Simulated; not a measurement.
# What LDA and CCSD(T) cost for C2H8MoN2O

C2H8MoN2O (SMILES C[O][Mo]([CH3])(=[NH])=[NH]) has 14 atoms, and is taken here as neutral and with spin multiplicity 1. A run at the CCSD(T)/def2-SVP level (141 basis functions) needed 50 s, on 4 threads of an Arm Neoverse V2.

Neighbour distances include: Mo–O 1.87 Å, Mo–N 1.73 Å, Mo–C 2.11 Å, C–O 1.40 Å. Single points, computed with an electronic-structure code. Each one ran with 4 threads of an Arm Neoverse V2.

| Method | Basis | Energy (hartree) | Correlation energy (hartree) | HOMO–LUMO gap (eV) | Dipole (D) | Wall time | Notes |
| --- | --- | --- | --- | --- | --- | --- | --- |
| LDA | def2-TZVPP (323 functions) | −331.85435 | – | 3.86 | – | 2.7 s | core potential |
| BLYP-D4 | def2-TZVPP (323 functions) | −334.07996 | – | 3.87 | – | 4.3 s | core potential |
| B97M-V | def2-TZVPP (323 functions) | −334.10818 | – | 4.35 | – | 20 s | core potential |
| r²SCAN-D4 | def2-TZVPP (323 functions) | −334.04584 | – | 4.25 | 1.34 | 10 s | core potential; also forces |
| HF | x2c-TZVPPall (346 functions) | −4310.59124 | – | – | 1.18 | 57 s | also forces |
| HSE06-D4 | def2-TZVPP (323 functions) | −333.80812 | – | 5.26 | – | 6.5 s | core potential |
| LC-ωPBE | def2-TZVPP (323 functions) | −333.96365 | – | 10.93 | – | 5.5 s | core potential |
| PBE0-D4 | def2-TZVPP (323 functions) | −333.82284 | – | 6.04 | – | 6.0 s | core potential |
| PBE-QIDH | def2-TZVPP (323 functions) | −333.71774 | – | – | – | 15 s | 5 frozen orbitals; core potential |
| MP2 | def2-TZVPP (323 functions) | −333.41070 | −1.63714 | – | – | 10 s | 5 frozen orbitals; core potential |
| RPA@PBE | def2-TZVPP (323 functions) | −334.10108 | −2.41633 | – | – | 16 s | 5 frozen orbitals; core potential |
| CCSD(T) | def2-SVP (141 functions) | −332.74279 | −1.31513 | – | – | 50 s | 5 frozen orbitals; core potential |

With matching settings and hardware, PBE-QIDH/def2-TZVPP took about 5.5 times as long as LDA/def2-TZVPP, MP2/def2-TZVPP about 3.8 times and RPA@PBE/def2-TZVPP about 5.8 times. No ratio to LDA/def2-TZVPP is drawn for r²SCAN-D4/def2-TZVPP or CCSD(T)/def2-SVP, since the runs differ in settings.

The CCSD(T)/def2-SVP run was launched with `dft run in.yaml --threads 4 --pin off --events-out ev --progress --plain --max-ram 11315MiB`.

Each time is the wall time of a single run on a shared host, where other jobs can slow it. The times of the program are those of a development build of December 2026. Unless noted, its times include a search for a lower state from other starts. The results hold for the settings shown, and need not be converged.
